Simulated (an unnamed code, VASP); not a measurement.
# What r²SCAN cost for Cd2P3Cl

The system is a crystal of composition Cd2P3Cl. A relaxation of cell and atoms at the r²SCAN+rVV10 level (6 atoms, 6×6×4 k mesh) took 4.1 min in the unnamed code, on 2 threads of an Arm Neoverse V1.

Starting cell: 6 atoms, space group Pmm2, edges of 3.482, 3.705 and 9.733 Å, angles of 90°, 20.93 Å³ per atom. Relaxation of cell and atoms, run with the unnamed code. Further output: fields on a grid. Settings: plane waves to 500 eV with PAW; a 6×6×4 k mesh; no spin polarisation. r²SCAN+rVV10 took 4.1 min on 2 threads of an Arm Neoverse V1. Result: relaxed volume 21.14 Å³/atom, no gap.

The cell is the same as at the start above. Single point with forces and stress, computed with VASP 6.6.1. Settings: plane waves to 500 eV with PAW (Cd, Cl, P); a 6×4×4 k mesh; no spin polarisation; PBEsol. Result: no gap, pressure 0.2 GPa, largest force 0.049 eV/Å.

The r²SCAN+rVV10 run was launched with `dft run input.yaml --threads 2 --pin off --max-ram 2211MiB --backend cpu --events-out ev --progress --plain --runs-dir out`.

Each time is the wall time of a single run on a shared host, where other jobs can slow it. The unnamed code was a development build of December 2026, and later builds may differ in speed. Results belong to these settings; their convergence is not shown here.
